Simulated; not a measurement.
# InSiNH5 at 2 levels of theory: results, times and hardware

InSiNH5 (SMILES [SiH3][NH][InH]) has 8 atoms, and is taken here as neutral and with spin multiplicity 2. A run at the r²SCAN-D4/def2-SVP level (83 basis functions) needed 4.2 s, on 2 threads of an Intel Xeon at 2.7 GHz. Every run below took under ten seconds.

Neighbour distances include: In–N 2.25 Å, Si–N 1.72 Å, In–H 2.15 Å, Si–H 1.47 to 1.48 Å. Single points, computed with an electronic-structure code. Settings: unrestricted. Hardware for each run: 2 threads of an Intel Xeon at 2.7 GHz.
- r²SCAN-D4 (def2-SVP, 83 functions; no search from other starts; core potential): 4.2 s; energy −537.21631 hartree
- HF (STO-3G, 46 functions): 1.0 s; energy −6025.03749 hartree

No cost ratio is given, since the runs differ in settings.

The r²SCAN-D4/def2-SVP run was launched with `dft run input.yaml --threads 2 --pin off --max-ram 4350MiB --events-out events.jsonl --progress --plain --runs-dir runs`.

Each time is the wall time of a single run on a host shared with other jobs, which makes it rough. The program was a development build of December 2026, and later builds may differ in speed. Unless noted, its times include a search for a lower state from other starts. Results belong to these settings; their convergence is not shown here.
